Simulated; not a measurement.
What HF and r²SCAN cost for CHAlCuP

CHAlCuP (SMILES [CH]1=[P][Cu-][Al+]1) has 5 atoms, and is taken here as neutral and with spin multiplicity 1. A run at the r²SCAN-D4/def2-SVP level (86 basis functions) needed 2.0 s, on 2 threads of an Arm Neoverse V1.

Neighbour distances include: Cu–P 2.30 Å, Cu–Al 2.34 Å, C–P 1.69 Å, Al–C 1.97 Å. Single points, computed with an electronic-structure code. Each run used 2 threads of an Arm Neoverse V1.

Method     Basis                    Energy (hartree)  Wall time  Notes
r²SCAN-D4  def2-SVP (86 functions)  −2262.45026       2.0 s      no search from other starts
HF         STO-3G (42 functions)    −2234.13839       3.3 s

No ratio is drawn from the two times, since the runs differ in settings.

The r²SCAN-D4/def2-SVP run was launched with:
    dft run input.yaml --threads 2 --pin off --max-ram 4350MiB --events-out events.jsonl --progress --plain --runs-dir runs

Each time is the wall time of a single run on a shared host, where other jobs can slow it. The times of the program are those of a development build of December 2026. Unless noted, its times include a search for a lower state from other starts. The results hold for the settings shown, and need not be converged.
